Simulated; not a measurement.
# C6H5N: results and run times by method

C6H5N (SMILES C=CCC#CC#N) has 12 atoms, and is taken here as neutral and with spin multiplicity 1. A run at the CCSD(T)/def2-SVP level (123 basis functions) took 25 s, on 2 threads of an Arm Neoverse V1. Every run below took under a minute.

Neighbour distances: C–N 1.18 Å, C–C 1.23 to 1.52 Å, C–H 1.10 to 1.12 Å. Single points, run with an electronic-structure code. Hardware for each run: 2 threads of an Arm Neoverse V1.
- MP2 (def2-TZVPP, 287 functions; 7 frozen orbitals): 11 s; energy −285.69670 hartree, correlation energy −1.12947 hartree
- CCSD(T) (def2-SVP, 123 functions; 7 frozen orbitals): 25 s; energy −285.26659 hartree, correlation energy −1.01769 hartree

No ratio is drawn from the two times, since the runs differ in settings.

Another geometry was used too. Neighbour distances: C–N 1.15 Å, C–C 1.21 to 1.51 Å, C–H 1.08 to 1.10 Å. Single point, computed with an electronic-structure code. Settings: def2-SVP (123 functions); no search from other starts. r²SCAN-D4 took 2.4 s on 2 threads of an Arm Neoverse V1. Result: energy −285.90137 hartree, HOMO–LUMO gap 5.20 eV.

The CCSD(T)/def2-SVP run was launched with `dft run input.yaml --threads 2 --pin off --max-ram 5220MiB --events-out events.jsonl --progress --plain --runs-dir runs`.

Times are wall-clock times, each measured once on a host shared with other jobs, which makes it rough. The times of the program are those of a development build of December 2026. Unless noted, its times include a search for a lower state from other starts. Results belong to these settings; their convergence is not shown here.
